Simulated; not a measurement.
# Timings for Ge2F5: PBE, PBE0 and more

Ge2F5 has 7 atoms, and is taken here as neutral and with spin multiplicity 2. A run at the PBE0-D4/def2-TZVPD level (308 basis functions) finished in 21 s, on 4 threads of an Arm Neoverse V1. Every run below took under a minute.

Neighbour distances: Ge–F 1.81 to 2.01 Å. Single points, run with an electronic-structure code. Settings: def2-TZVPD (308 functions); unrestricted; no search from other starts. Hardware for each run: 4 threads of an Arm Neoverse V1.

| Method | Energy (hartree) | Wall time | Notes |
| --- | --- | --- | --- |
| PBE-D4 | −4652.53672 | 10 s | started from an earlier run |
| BHLYP-D4 | −4653.37176 | 25 s | started from an earlier run |
| PBE0-D4 | −4652.60103 | 21 s |  |

No ratio to PBE-D4 is drawn for BHLYP-D4 or PBE0-D4, because of different settings or a start from an earlier run.

The PBE0-D4 run was launched with `dft run in.yaml --threads 4 --pin off --events-out ev --progress --plain --max-ram 4787MiB`.

Times are wall-clock times, each measured once on a host shared with other jobs, which makes it rough. The program was a development build of December 2026, and later builds may differ in speed. Results belong to these settings; their convergence is not shown here.
